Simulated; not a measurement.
# AlSiPH2F: results and run times by method

AlSiPH2F has 6 atoms, and is taken here with a charge of +1 and with spin multiplicity 3, which need not be its ground state. A run at the r²SCAN-D4/def2-SVP level (78 basis functions) needed 10 s, on 1 thread of an AMD EPYC (Zen 3).

Neighbour distances include: Al–P 2.29 Å, Al–Si 2.47 Å, Al–F 1.67 Å, P–H 1.43 Å. Single points, run with an electronic-structure code. Settings: unrestricted. Each run used 1 thread of an AMD EPYC (Zen 3).

| Method | Basis | Energy (hartree) | Wall time | Notes |
| --- | --- | --- | --- | --- |
| r²SCAN-D4 | def2-SVP (78 functions) | −973.52844 | 10 s | no search from other starts |
| HF | STO-3G (34 functions) | −960.53593 | 2.4 s |  |

No cost ratio is given, since the runs differ in settings.

The r²SCAN-D4/def2-SVP run was launched with `dft run input.yaml --threads 1 --pin off --max-ram 2610MiB --events-out events.jsonl --progress --plain --runs-dir runs`.

Each time is the wall time of a single run on a shared host, where other jobs can slow it. The times of the program are those of a development build of December 2026. Unless noted, its times include a search for a lower state from other starts. Results belong to these settings; their convergence is not shown here.
